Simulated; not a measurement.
# Timings for C2H6S4W: PBE, PBE0 and more

C2H6S4W has 13 atoms, and is taken here with a charge of +1 and with spin multiplicity 2. A run at the PBE0-D4/def2-TZVP level (286 basis functions) took 7.5 s, on one NVIDIA H100 GPU and 2 threads of an AMD EPYC 7R13 (Zen 3). Every run below took under ten seconds.

Neighbour distances: W–S 2.15 to 2.32 Å, C–S 1.84 Å, C–H 1.11 Å. Single points, computed with an electronic-structure code. Settings: def2-TZVP (286 functions); unrestricted; no search from other starts; core potential. Each run used one NVIDIA H100 GPU and 2 threads of an AMD EPYC 7R13 (Zen 3).
- LDA (started from an earlier run): 5.5 s; energy −1733.33424 hartree
- PBE-D4 (started from an earlier run): 8.5 s; energy −1738.93586 hartree
- PBE0-D4: 7.5 s; energy −1738.98858 hartree

No ratio to PBE-D4 is drawn for PBE0-D4, since the runs differ in settings.

The PBE0-D4 run was launched with `dft run in.yaml --threads 2 --pin off --events-out ev --progress --plain --max-ram 32768MiB --backend cuda --devices 0, --max-vram 18GiB`.

Times are wall-clock times, each measured once on a shared host, where other jobs can slow it. Other jobs may have used the GPU too. The program was a development build of December 2026, and later builds may differ in speed. Results belong to these settings; their convergence is not shown here.
